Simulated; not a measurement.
How long does CCSD(T) take for LiAlSiH4S?

LiAlSiH4S has 8 atoms, and is taken here as neutral and with spin multiplicity 1. A run at the CCSD(T)/def2-TZVPP level (201 basis functions) took 44 s, on 2 threads of an Arm Neoverse V2.

Neighbour distances include: Si–S 2.21 Å, Al–S 2.35 Å, Al–Si 2.36 Å, Li–S 2.27 Å. Single points, computed with an electronic-structure code. Settings: def2-TZVPP (201 functions). Hardware for each run: 2 threads of an Arm Neoverse V2.

Method     Energy (hartree)  Correlation energy (hartree)  HOMO–LUMO gap (eV)  Wall time  Notes
PBE-D4     −939.67045        –                             –                   2.6 s
r²SCAN-D4  −940.06881        –                             –                   6.0 s
B3LYP-D4   −940.23343        –                             –                   3.1 s
PBE0-D4    −939.76246        –                             4.94                3.6 s
ωB97M-V    −940.07283        –                             –                   12 s
CCSD(T)    −938.77260        −0.50414                      –                   44 s       15 frozen orbitals

With matching settings and hardware, r²SCAN-D4 took about 2.3 times as long as PBE-D4, ωB97M-V about 4.6 times and CCSD(T) about 17 times.

The CCSD(T) run was launched with:
    dft run in.yaml --threads 2 --pin off --events-out ev --progress --plain --max-ram 4352MiB

Each time is the wall time of a single run on a host shared with other jobs, which makes it rough. The program was a development build of December 2026, and later builds may differ in speed. Unless noted, its times include a search for a lower state from other starts. Results belong to these settings; their convergence is not shown here.
